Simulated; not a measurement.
# Timings for YAs: PBE, HSE06 and more

The system is a crystal of composition YAs. A run at the HSE06 level (2 atoms, 6×6×6 k mesh) finished in 82 s, on 2 threads of an Intel Xeon at 2.5 GHz (Skylake/Cascade Lake).

Cell: 2 atoms, space group Pm-3m, edges of 3.571 Å, angles of 90°, 22.76 Å³ per atom. Single points with forces and stress, computed with an electronic-structure code. Settings: no spin polarisation.

| Method | Basis | k mesh | Gap (eV) | Pressure (GPa) | Wall time | Hardware | Notes |
| --- | --- | --- | --- | --- | --- | --- | --- |
| PBE | PAW, 420 eV | 6×6×6 | none | 0.6 | 0.73 s | 4 threads, Arm Neoverse N1 |  |
| r²SCAN | PAW, 500 eV | 8×8×8 | none | 0.2 | 7.0 s | 2 threads, Intel Xeon at 2.5 GHz (Skylake/Cascade Lake) | also bands on a path and fields on a grid |
| HSE06 | PAW, 420 eV | 6×6×6 | none | −0.1 | 82 s | 2 threads, Intel Xeon at 2.5 GHz (Skylake/Cascade Lake) | also fields on a grid |

No ratio to PBE is drawn for r²SCAN or HSE06, since the runs differ in hardware and settings.

Starting cell: 2 atoms, space group Pm-3m, edges of 3.580 Å, angles of 90°, 22.94 Å³ per atom. Relaxation of cell and atoms, computed with an electronic-structure code. Settings: plane waves to 500 eV with PAW; a 6×6×6 k mesh; no spin polarisation. r²SCAN took 12 s on 2 threads of an Intel Xeon at 2.5 GHz (Skylake/Cascade Lake). Result: relaxed volume 22.76 Å³/atom, no gap.

The HSE06 run was launched with `dft run input.yaml --threads 2 --pin off --max-ram 2211MiB --backend cpu --events-out ev --progress --plain --runs-dir out`.

Each time is the wall time of a single run on a host shared with other jobs, which makes it rough. The program was a development build of December 2026, and later builds may differ in speed. The results hold for the settings shown, and need not be converged.
